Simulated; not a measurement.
# Timings for C6HNO5W: PBE, MP2 and more

C6HNO5W has 14 atoms, and is taken here as neutral and with spin multiplicity 1. A run at the MP2/def2-SVP level (205 basis functions) needed 2.1 s, on 6 threads of an Intel Xeon 6975P-C (Granite Rapids), building on an earlier run. Every run below took under ten seconds.

Neighbour distances include: W–N 2.16 Å, W–C 2.02 to 2.07 Å, C–O 1.15 to 1.16 Å, C–N 1.16 Å. Single points, run with an electronic-structure code. Settings: no search from other starts; core potential; started from an earlier run. Each one ran with 6 threads of an Intel Xeon 6975P-C (Granite Rapids).
- LDA (def2-TZVP, 418 functions): 2.0 s; energy −722.35997 hartree, HOMO–LUMO gap 2.92 eV
- PBE-D4 (def2-TZVP, 418 functions): 2.9 s; energy −726.97646 hartree, HOMO–LUMO gap 2.92 eV
- r²SCAN-D4 (def2-TZVP, 418 functions): 4.7 s; energy −727.32731 hartree, HOMO–LUMO gap 3.15 eV
- PBE0-D4 (def2-TZVP, 418 functions): 6.0 s; energy −726.86995 hartree, HOMO–LUMO gap 4.51 eV
- MP2 (def2-SVP, 205 functions; 12 frozen orbitals): 2.1 s; energy −724.70876 hartree, correlation energy −2.22646 hartree

No ratio to PBE-D4/def2-TZVP is drawn for r²SCAN-D4/def2-TZVP, PBE0-D4/def2-TZVP or MP2/def2-SVP, because of different settings or a start from an earlier run.

The MP2/def2-SVP run was launched with `dft run in.yaml --threads 6 --pin off --events-out ev --progress --plain --max-ram 7833MiB`.

Times are wall-clock times, each measured once on a shared host, where other jobs can slow it. The program was a development build of December 2026, and later builds may differ in speed. Results belong to these settings; their convergence is not shown here.
